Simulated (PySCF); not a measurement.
# Timings for C7H12O: B97-D and PBE0

C7H12O (SMILES OC1CCCC12CC2) has 20 atoms, and is taken here as neutral and with spin multiplicity 1. An NMR calculation at the PBE0/pcSseg-1 level (196 basis functions) needed 24 s in PySCF, on 1 thread of an AMD EPYC 7B13 (Zen 3).

Neighbour distances: C–O 1.41 Å, C–C 1.50 to 1.54 Å, O–H 0.96 Å, C–H 1.08 to 1.10 Å. NMR calculation, computed with PySCF 2.14.0 (with in-house routines). Settings: pcSseg-1 (196 functions); density fitting; continuum solvent, cyclohexane. PBE0 took 24 s on 1 thread of an AMD EPYC 7B13 (Zen 3). Result: mean C shielding 151.6 ppm, mean H shielding 30.13 ppm, HOMO–LUMO gap 8.77 eV.

Another geometry was used too. Neighbour distances: C–O 1.41 Å, C–C 1.50 to 1.54 Å, O–H 0.96 Å, C–H 1.08 to 1.11 Å. Single point, computed with PySCF 2.14.0 (with in-house routines). Settings: 6-311G** (216 functions); density fitting; continuum solvent, chloroform. B97-D took 13 s on 1 thread of an AMD EPYC 7B13 (Zen 3). Result: energy −348.97941 hartree, HOMO–LUMO gap 6.47 eV, dipole 1.81 D.

Each time is the wall time of a single run on a host shared with other jobs, which makes it rough. Results belong to these settings; their convergence is not shown here.
